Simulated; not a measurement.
# What PBE and CCSDT(Q) cost for CHGeP

CHGeP has 4 atoms, and is taken here as neutral and with spin multiplicity 3, which need not be its ground state. A run at the CCSDT(Q)/cc-pVTZ level (121 basis functions) needed 59 s, on one NVIDIA H100 GPU and 2 threads of an AMD EPYC 7R13 (Zen 3). Every run below took under five minutes.

Neighbour distances: Ge–P 2.25 Å, C–P 1.55 Å, C–H 1.07 Å. Single points, run with an electronic-structure code. Settings: cc-pVTZ (121 functions); unrestricted.

| Method | Energy (hartree) | Correlation energy (hartree) | Wall time | Hardware | Notes |
| --- | --- | --- | --- | --- | --- |
| PBE | −2456.49083 | – | 5.5 s | 1 × NVIDIA H100 + 2 threads, AMD EPYC 7R13 (Zen 3) |  |
| r²SCAN | −2456.95113 | – | 4.2 s | 1 × NVIDIA H100 + 2 threads, AMD EPYC 7R13 (Zen 3) |  |
| HF | −2454.51747 | – | 7.0 s | 1 thread, AMD EPYC 7R13 (Zen 3) |  |
| B3LYP | −2457.07094 | – | 2.9 s | 1 × NVIDIA H100 + 2 threads, AMD EPYC 7R13 (Zen 3) |  |
| PBE0 | −2456.56491 | – | 3.3 s | 1 × NVIDIA H100 + 2 threads, AMD EPYC 7R13 (Zen 3) |  |
| ωB97M-V | −2456.85140 | – | 8.0 s | 1 × NVIDIA H100 + 2 threads, AMD EPYC 7R13 (Zen 3) |  |
| B2PLYP | −2456.43495 | – | 6.5 s | 1 × NVIDIA H100 + 2 threads, AMD EPYC 7R13 (Zen 3) | 20 frozen orbitals |
| RPA@PBE | −2455.10226 | −0.64396 | 6.0 s | 1 × NVIDIA H100 + 2 threads, AMD EPYC 7R13 (Zen 3) | 20 frozen orbitals |
| CCSD(T) | −2454.92359 | −0.40608 | 15 s | 1 × NVIDIA H100 + 2 threads, AMD EPYC 7R13 (Zen 3) | 20 frozen orbitals |
| CCSDT(Q) | −2454.92889 | −0.41139 | 59 s | 1 × NVIDIA H100 + 2 threads, AMD EPYC 7R13 (Zen 3) | 20 frozen orbitals |

No ratio to PBE is drawn for the higher levels, because of searches for a lower state. ⟨S²⟩ of the unrestricted determinant reaches 2.50, against 2.00 for a pure spin state. CCSDT(Q) lies 5.30 millihartree below CCSD(T). The T1 diagnostic reaches 0.066, so coupled cluster is less dependable here than usual.

Another geometry was used too. Neighbour distances: Ge–P 2.26 Å, C–P 1.55 Å, C–H 1.10 Å. The geometry need not be a minimum. Single points, run with an electronic-structure code. Each one ran with 1 thread of an Arm Neoverse V2.

| Method | Basis | Energy (hartree) | Correlation energy (hartree) | Wall time | Notes |
| --- | --- | --- | --- | --- | --- |
| PBE | cc-pVDZ (64 functions) | −2456.39478 | – | 2.5 s | unrestricted |
| MP2 | 6-31G* (71 functions) | −2454.39745 | −0.25336 | 0.99 s | 20 frozen orbitals; unrestricted; no search from other starts |
| FIC-NEVPT4(SD)(6,6) | STO-3G (33 functions) | −2426.61962 | – | 1.2 s | restricted open-shell |

No ratio to PBE/cc-pVDZ is drawn for MP2/6-31G* or FIC-NEVPT4(SD)(6,6)/STO-3G, since the runs differ in settings. ⟨S²⟩ of the unrestricted determinant reaches 2.55, against 2.00 for a pure spin state.

The CCSDT(Q)/cc-pVTZ run was launched with `dft run in.yaml --threads 2 --pin off --events-out ev --progress --plain --max-ram 24576MiB --backend cuda --devices 0, --max-vram 18GiB`.

Each time is the wall time of a single run on a shared host, where other jobs can slow it. Other jobs may have used the GPU too. The program was a development build of December 2026, and later builds may differ in speed. Unless noted, its times include a search for a lower state from other starts. The results hold for the settings shown, and need not be converged.
